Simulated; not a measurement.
# What BLYP and CCSD(T) cost for GaH2SeSF

GaH2SeSF (SMILES [F][Ga]([SH])[SeH]) has 6 atoms, and is taken here as neutral and with spin multiplicity 1. A run at the CCSD(T)/def2-QZVPP level (365 basis functions) finished in 14 s, on one NVIDIA H100 GPU and 2 threads of an AMD EPYC 7R13 (Zen 3). Every run below took under a minute.

Neighbour distances include: Ga–Se 2.30 Å, Ga–S 2.18 Å, Ga–F 1.75 Å, Se–H 1.47 Å. Single points, run with an electronic-structure code.

| Method | Basis | Energy (hartree) | Correlation energy (hartree) | HOMO–LUMO gap (eV) | Dipole (D) | Wall time | Hardware | Notes |
| --- | --- | --- | --- | --- | --- | --- | --- | --- |
| BLYP-D4 | def2-TZVPP (197 functions) | −4825.93950 | – | 4.17 | – | 2.1 s | 2 threads, AMD EPYC 7R13 (Zen 3) |  |
| revPBE-D4 | def2-TZVPP (197 functions) | −4825.39754 | – | 4.37 | – | 2.1 s | 2 threads, AMD EPYC 7R13 (Zen 3) |  |
| B97M-V | def2-TZVPP (197 functions) | −4824.88574 | – | 4.90 | – | 8.5 s | 2 threads, AMD EPYC 7R13 (Zen 3) |  |
| r²SCAN-D4 | def2-TZVPP (197 functions) | −4825.74693 | – | 4.86 | 1.55 | 5.5 s | 2 threads, AMD EPYC 7R13 (Zen 3) | also forces |
| BHLYP-D4 | def2-TZVPP (197 functions) | −4825.76375 | – | 8.25 | – | 4.4 s | 2 threads, AMD EPYC 7R13 (Zen 3) |  |
| HSE06-D4 | def2-TZVPP (197 functions) | −4825.05762 | – | 5.61 | – | 4.4 s | 2 threads, AMD EPYC 7R13 (Zen 3) |  |
| PBE0-D4 | def2-TZVPP (197 functions) | −4825.06646 | – | 6.37 | – | 4.0 s | 2 threads, AMD EPYC 7R13 (Zen 3) |  |
| PBE-QIDH | def2-TZVPP (197 functions) | −4824.31265 | – | – | – | 6.5 s | 2 threads, AMD EPYC 7R13 (Zen 3) | 24 frozen orbitals |
| RPA@PBE | def2-TZVPP (197 functions) | −4822.75470 | −1.41338 | – | – | 4.6 s | 2 threads, AMD EPYC 7R13 (Zen 3) | 24 frozen orbitals |
| CCSD(T) | def2-TZVPP (197 functions) | −4822.39148 | −0.97248 | – | – | 5.5 s | 1 × NVIDIA H100 + 2 threads, AMD EPYC 7R13 (Zen 3) | 24 frozen orbitals |
| CCSD(T) | def2-QZVPP (365 functions) | −4823.05137 | −1.52909 | – | – | 14 s | 1 × NVIDIA H100 + 2 threads, AMD EPYC 7R13 (Zen 3) | 24 frozen orbitals |

With matching settings and hardware, PBE0-D4/def2-TZVPP took about 1.9 times as long as BLYP-D4/def2-TZVPP, PBE-QIDH/def2-TZVPP about 3.2 times and RPA@PBE/def2-TZVPP about 2.2 times. No ratio to BLYP-D4/def2-TZVPP is drawn for r²SCAN-D4/def2-TZVPP, CCSD(T)/def2-TZVPP or CCSD(T)/def2-QZVPP, since the runs differ in hardware or settings.

The CCSD(T)/def2-QZVPP run was launched with `dft run in.yaml --threads 2 --pin off --events-out ev --progress --plain --max-ram 32768MiB --backend cuda --devices 0, --max-vram 18GiB`.

Each time is the wall time of a single run on a host shared with other jobs, which makes it rough. Other jobs may have used the GPU too. The times of the program are those of a development build of December 2026. Unless noted, its times include a search for a lower state from other starts. Results belong to these settings; their convergence is not shown here.
